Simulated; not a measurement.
# How long does HSE06 take for Li15ScNb16O48?

The system is a supercell of composition Li15ScNb16O48 with a charge of +1 per cell. A run at the HSE06 level (80 atoms, 1×1×1 k mesh) needed 5.1 min, on 8 threads of an Arm Neoverse V1, building on an earlier run. Every run below took under ten minutes.

Cell: 80 atoms, edges of 11.101 Å, angles of 55.7°, 10.90 Å³ per atom. Single points with forces, computed with an electronic-structure code. Settings: spin-polarised; total moment held. Each one ran with 8 threads of an Arm Neoverse V1.
- PBE (plane waves to 420 eV with PAW (an earlier set); 2×2×2 shifted mesh; started from an earlier run; also populations, field gradients and analysis of states): 2.7 min; gap 0.05 eV, largest force 0.238 eV/Å, net moment 1.00 μB
- r²SCAN (plane waves to 500 eV with PAW (an earlier set); 1×1×1 mesh): 48 s; gap 0.41 eV, largest force 0.172 eV/Å, net moment 1.00 μB
- HSE06 (plane waves to 420 eV with PAW (an earlier set); 1×1×1 mesh; started from an earlier run; also populations, field gradients and analysis of states): 5.1 min; gap 0.81 eV, largest force 0.548 eV/Å, net moment 1.00 μB

No ratio to PBE is drawn for r²SCAN or HSE06, since the runs differ in settings. At one k point in this cell, the results of HSE06 may be off.

The HSE06 run was launched with `dft run input.yaml --threads 8 --pin off --max-ram 18841MiB --backend cpu --events-out ev --progress --plain --runs-dir out`.

Each time is the wall time of a single run on a shared host, where other jobs can slow it. The program was a development build of December 2026, and later builds may differ in speed. With spin, its times can include a search for a lower state. Gaps lie between the cell's highest filled and lowest empty level on the k mesh. The 1×1×1 mesh is coarse, and a denser one would cost more. The results hold for the settings shown, and need not be converged.
